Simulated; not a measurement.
# In30NO48 at 2 levels of theory: results, times and hardware

The system is a supercell of composition In30NO48. A run at the r²SCAN level (79 atoms, 1×1×1 k mesh) finished in 7.9 s, on one NVIDIA H100 GPU and 4 threads of an AMD EPYC 7R13 (Zen 3). Every run below took under ten seconds.

Cell: 79 atoms, edges of 10.289 Å, angles of 90°, 13.79 Å³ per atom. Single points with forces, run with an electronic-structure code. Settings: a 1×1×1 k mesh; spin-polarised; total moment held. Each one ran with one NVIDIA H100 GPU and 4 threads of an AMD EPYC 7R13 (Zen 3).
- PBE (plane waves to 420 eV with PAW (an earlier set); started from an earlier run): 5.5 s; gap 0.12 eV, largest force 0.021 eV/Å, net moment 1.00 μB
- r²SCAN (plane waves to 500 eV with PAW (an earlier set)): 7.9 s; gap 0.24 eV, largest force 0.541 eV/Å, net moment 1.00 μB

No cost ratio is given, since the runs differ in settings.

Times are wall-clock times, each measured once on a shared host, where other jobs can slow it. Other jobs may have used the GPU too. The times of the program are those of a development build of December 2026. With spin, its times can include a search for a lower state. Gaps lie between the cell's highest filled and lowest empty level on the k mesh. Results belong to these settings; their convergence is not shown here.
